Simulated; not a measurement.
How long does r²SCAN take for C2H2FSe?

C2H2FSe (SMILES F[Se+]1C=C1) has 6 atoms, and is taken here with a charge of +1 and with spin multiplicity 1. A run at the r²SCAN-D4/def2-SVP level (84 basis functions) needed 1.4 s, on 2 threads of an Arm Neoverse V1. Every run below took under ten seconds.

Neighbour distances: Se–F 1.77 Å, C–Se 1.93 Å, C–C 1.29 Å, C–H 1.07 Å. Single points, computed with an electronic-structure code. Each one ran with 2 threads of an Arm Neoverse V1.

Method     Basis                    Energy (hartree)  Wall time  Notes
r²SCAN-D4  def2-SVP (84 functions)  −2577.89018       1.4 s      no search from other starts
HF         STO-3G (35 functions)    −2547.19564       0.16 s

No ratio is drawn from the two times, since the runs differ in settings.

The r²SCAN-D4/def2-SVP run was launched with:
    dft run input.yaml --threads 2 --pin off --max-ram 4350MiB --events-out events.jsonl --progress --plain --runs-dir runs

Times are wall-clock times, each measured once on a shared host, where other jobs can slow it. The times of the program are those of a development build of December 2026. Unless noted, its times include a search for a lower state from other starts. Results belong to these settings; their convergence is not shown here.
